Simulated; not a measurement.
# What r²SCAN and CCSD(T) cost for SnSi3H10

SnSi3H10 (SMILES [SiH3][SiH]([SiH3])[SnH3]) has 14 atoms, and is taken here as neutral and with spin multiplicity 1. A run at the CCSD(T)/def2-SVP level (130 basis functions) finished in 77 s, on 2 threads of an AMD EPYC (Zen 3). Every run below took under five minutes.

Neighbour distances: Sn–Si 2.57 Å, Si–Si 2.34 Å, Sn–H 1.71 Å, Si–H 1.50 Å. Single points, run with an electronic-structure code. Settings: core potential. Each one ran with 2 threads of an AMD EPYC (Zen 3).
- MP2 (def2-TZVPP, 316 functions; 19 frozen orbitals): 49 s; energy −1086.70367 hartree, correlation energy −0.72402 hartree
- CCSD(T) (def2-SVP, 130 functions; 19 frozen orbitals): 77 s; energy −1086.19311 hartree, correlation energy −0.52942 hartree

No cost ratio is given, since the runs differ in settings.

Another geometry was used too. Neighbour distances: Sn–Si 2.56 Å, Si–Si 2.33 Å, Sn–H 1.68 Å, Si–H 1.46 to 1.47 Å. Single point, computed with an electronic-structure code. Settings: def2-SVP (130 functions); no search from other starts; core potential. r²SCAN-D4 took 6.9 s on 2 threads of an AMD EPYC (Zen 3). Result: energy −1088.47216 hartree.

The CCSD(T)/def2-SVP run was launched with `dft run input.yaml --threads 2 --pin off --max-ram 4350MiB --events-out events.jsonl --progress --plain --runs-dir runs`.

Times are wall-clock times, each measured once on a host shared with other jobs, which makes it rough. The times of the program are those of a development build of December 2026. Unless noted, its times include a search for a lower state from other starts. The results hold for the settings shown, and need not be converged.
